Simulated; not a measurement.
GaGeNH2F2: results and run times by method

GaGeNH2F2 (SMILES [F][Ga]([F])[NH+]=[GeH-]) has 7 atoms, and is taken here as neutral and with spin multiplicity 1. A run at the r²SCAN-D4/def2-SVP level (116 basis functions) took 2.4 s, on 2 threads of an Intel Xeon Platinum 8259CL (Cascade Lake). Every run below took under ten seconds.

Neighbour distances include: Ga–F 1.74 to 1.75 Å, Ge–N 1.83 Å, Ga–N 1.86 Å, Ge–H 1.63 Å. Single points, run with an electronic-structure code. Each run used 2 threads of an Intel Xeon Platinum 8259CL (Cascade Lake).

Method     Basis                     Energy (hartree)  HOMO–LUMO gap (eV)  Wall time  Notes
r²SCAN-D4  def2-SVP (116 functions)  −4256.75751       3.28                2.4 s      no search from other starts
HF         STO-3G (53 functions)     −4203.62249       –                   0.66 s

No cost ratio is given, since the runs differ in settings.

The r²SCAN-D4/def2-SVP run was launched with:
    dft run input.yaml --threads 2 --pin off --max-ram 4350MiB --events-out events.jsonl --progress --plain --runs-dir runs

Each time is the wall time of a single run on a shared host, where other jobs can slow it. The times of the program are those of a development build of December 2026. Unless noted, its times include a search for a lower state from other starts. Results belong to these settings; their convergence is not shown here.
